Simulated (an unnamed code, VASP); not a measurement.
# How long does r²SCAN take for Mg?

The system is a periodic cell of composition Mg. A run at the r²SCAN level (36 atoms, 3×3×3 k mesh) finished in 30 min in VASP, with 1 MPI rank on an AMD EPYC (Zen 5).

Cell: 36 atoms, space group P6_3/mmc, edges of 9.627, 9.627 and 10.292 Å, angles of 90°, 90° and 120°, 22.94 Å³ per atom. Single point with forces, stress and fields on a grid, run with the unnamed code. Settings: plane waves to 420 eV with PAW; a 5×5×4 shifted k mesh; no spin polarisation; PBE. Result: no gap, pressure 0.0 GPa.

Another cell: 36 atoms, space group P6_3/mmc, edges of 9.571, 9.571 and 10.236 Å, angles of 90°, 90° and 120°, 22.56 Å³ per atom. Single point with forces, stress and fields on a grid, computed with VASP 6.6.1. Settings: plane waves to 660 eV with PAW (Mg); a 3×3×3 k mesh; no spin polarisation. r²SCAN took 30 min with 1 MPI rank on an AMD EPYC (Zen 5). Result: no gap, pressure −0.2 GPa.

The time of r²SCAN includes a first step with PBE, which took 7.7 min.

Each step of the r²SCAN run was launched with `mpirun -np 1 vasp_std > vasp.out`.

Times are wall-clock times, each measured once on a shared host, where other jobs can slow it. The unnamed code was a development build of December 2026. The results hold for the settings shown, and need not be converged.
